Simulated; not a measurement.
# How long does r²SCAN take for Zr3Bi?

The system is a crystal of composition Zr3Bi. A relaxation of cell and atoms at the r²SCAN level (8 atoms, 4×4×4 k mesh) finished in 82 s, on 1 thread of a virtual AMD Turin (Zen 5).

Starting cell: 8 atoms, space group Pm-3n, edges of 5.820 Å, angles of 90°, 24.64 Å³ per atom. Relaxations of cell and atoms, computed with an electronic-structure code. Settings: a 4×4×4 k mesh; no spin polarisation.
- PBE (plane waves to 420 eV with PAW): 26 s on 1 thread of an Intel Xeon 6975P-C (Granite Rapids); relaxed volume 23.16 Å³/atom, no gap
- r²SCAN (plane waves to 500 eV with PAW): 82 s on 1 thread of a virtual AMD Turin (Zen 5); relaxed volume 23.02 Å³/atom, no gap

No cost ratio is given, since the runs differ in hardware and settings.

The r²SCAN run was launched with `dft run input.yaml --threads 1 --pin off --max-ram 3072MiB --backend cpu --events-out ev --progress --plain --runs-dir out`.

Times are wall-clock times, each measured once on a shared host, where other jobs can slow it. The program was a development build of December 2026, and later builds may differ in speed. The results hold for the settings shown, and need not be converged.
